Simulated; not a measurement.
# What HF and r²SCAN cost for C2H5BLi

C2H5BLi has 9 atoms, and is taken here with a charge of −1 and with spin multiplicity 1. A run at the r²SCAN-D4/def2-SVPD level (112 basis functions) finished in 0.92 s, on 2 threads of an Intel Xeon 6975P-C (Granite Rapids). Every run below took under ten seconds.

Neighbour distances include: C–C 1.21 Å, B–C 1.57 Å, Li–C 2.17 to 2.48 Å, Li–B 2.54 Å. Single points, run with an electronic-structure code. Hardware for each run: 2 threads of an Intel Xeon 6975P-C (Granite Rapids).
- r²SCAN-D4 (def2-SVPD, 112 functions; no search from other starts): 0.92 s; energy −111.40813 hartree
- HF (STO-3G, 25 functions): 0.08 s; energy −109.29070 hartree

No cost ratio is given, since the runs differ in settings.

The r²SCAN-D4/def2-SVPD run was launched with `dft run input.yaml --threads 2 --pin off --max-ram 4350MiB --events-out events.jsonl --progress --plain --runs-dir runs`.

Times are wall-clock times, each measured once on a shared host, where other jobs can slow it. The program was a development build of December 2026, and later builds may differ in speed. Unless noted, its times include a search for a lower state from other starts. Results belong to these settings; their convergence is not shown here.
